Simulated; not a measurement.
# BaPd2Sn2 at 2 levels of theory: results, times and hardware

The system is a crystal of composition BaPd2Sn2. A relaxation of cell and atoms at the r²SCAN level (5 atoms, 6×6×6 k mesh) needed 2.7 min, on 1 thread of an Arm Neoverse V1. Every run below took under five minutes.

Starting cell: 5 atoms, space group I4/mmm, edges of 6.272 Å, angles of 136.7°, 136.7° and 62.9°, 22.90 Å³ per atom. Relaxation of cell and atoms, computed with an electronic-structure code. Settings: plane waves to 500 eV with PAW; a 6×6×6 k mesh; no spin polarisation. r²SCAN took 2.7 min on 1 thread of an Arm Neoverse V1. Result: relaxed volume 25.34 Å³/atom, no gap.

Starting cell: 5 atoms, space group I4/mmm, edges of 6.239 Å, angles of 137°, 137° and 62.5°, 22.36 Å³ per atom. Relaxation of cell and atoms, run with an electronic-structure code. Settings: plane waves to 420 eV with PAW; a 6×6×6 k mesh; no spin polarisation. PBEsol took 60 s on 1 thread of an Arm Neoverse V2. Result: relaxed volume 24.49 Å³/atom, no gap.

The r²SCAN run was launched with `dft run input.yaml --threads 1 --pin off --max-ram 2560MiB --backend cpu --events-out ev --progress --plain --runs-dir out`.

Each time is the wall time of a single run on a host shared with other jobs, which makes it rough. The program was a development build of December 2026, and later builds may differ in speed. Results belong to these settings; their convergence is not shown here.
